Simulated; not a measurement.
# Hf7O15F at 3 levels of theory: results, times and hardware

The system is a supercell of composition Hf7O15F with a charge of −1 per cell. A run at the HSE06 level (23 atoms, 1×1×1 shifted k mesh) finished in 31 s, on one NVIDIA H100 GPU and 2 threads of an AMD EPYC 7R13 (Zen 3), building on an earlier run. Every run below took under a minute.

Cell: 23 atoms, edges of 7.192, 7.352 and 7.330 Å, angles of 58.7°, 60.8° and 60.5°, 11.91 Å³ per atom. Single points with forces, computed with an electronic-structure code. Settings: a 1×1×1 shifted k mesh; spin-polarised; total moment held. Hardware for each run: one NVIDIA H100 GPU and 2 threads of an AMD EPYC 7R13 (Zen 3).

| Method | Basis | Gap (eV) | Largest force (eV/Å) | Net moment (μB) | Wall time | Notes |
| --- | --- | --- | --- | --- | --- | --- |
| PBE | PAW (an earlier set), 550 eV | 0.45 | 0.027 | 2.00 | 3.7 s |  |
| r²SCAN | PAW (an earlier set), 500 eV | 0.83 | 0.516 | 2.00 | 5.0 s |  |
| HSE06 | PAW (an earlier set), 420 eV | 2.04 | 1.023 | 2.00 | 31 s | started from an earlier run; also populations, field gradients and analysis of states |

No ratio to PBE is drawn for r²SCAN or HSE06, since the runs differ in settings. At one k point in this cell, the results of HSE06 may be off.

Times are wall-clock times, each measured once on a shared host, where other jobs can slow it. Other jobs may have used the GPU too. The times of the program are those of a development build of December 2026. With spin, its times can include a search for a lower state. Gaps lie between the cell's highest filled and lowest empty level on the k mesh. The 1×1×1 mesh is coarse, and a denser one would cost more. The results hold for the settings shown, and need not be converged.
